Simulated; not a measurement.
What PBE and B3LYP cost for C2H5O

C2H5O has 8 atoms, and is taken here with a charge of +1 and with spin multiplicity 1. A run at the B3LYP-D4/def2-TZVPP level (163 basis functions) took 1.5 s, on 2 threads of an Arm Neoverse V1. Every run below took under ten seconds.

Neighbour distances: C–O 1.35 Å, O–H 0.98 Å, C–H 1.08 Å. Single points, run with an electronic-structure code. Settings: def2-TZVPP (163 functions). Each one ran with 2 threads of an Arm Neoverse V1.

Method     Energy (hartree)  HOMO–LUMO gap (eV)  Wall time
PBE-D4     −153.84651        –                   1.2 s
r²SCAN-D4  −153.93591        –                   2.4 s
B3LYP-D4   −154.03104        –                   1.5 s
PBE0-D4    −153.83894        3.33                1.5 s
ωB97M-V    −153.93628        –                   4.9 s

With matching settings and hardware, r²SCAN-D4 took about 1.9 times as long as PBE-D4, and ωB97M-V about 3.9 times.

The B3LYP-D4 run was launched with:
    dft run in.yaml --threads 2 --pin off --events-out ev --progress --plain --max-ram 4352MiB

Times are wall-clock times, each measured once on a shared host, where other jobs can slow it. The program was a development build of December 2026, and later builds may differ in speed. Unless noted, its times include a search for a lower state from other starts. The results hold for the settings shown, and need not be converged.
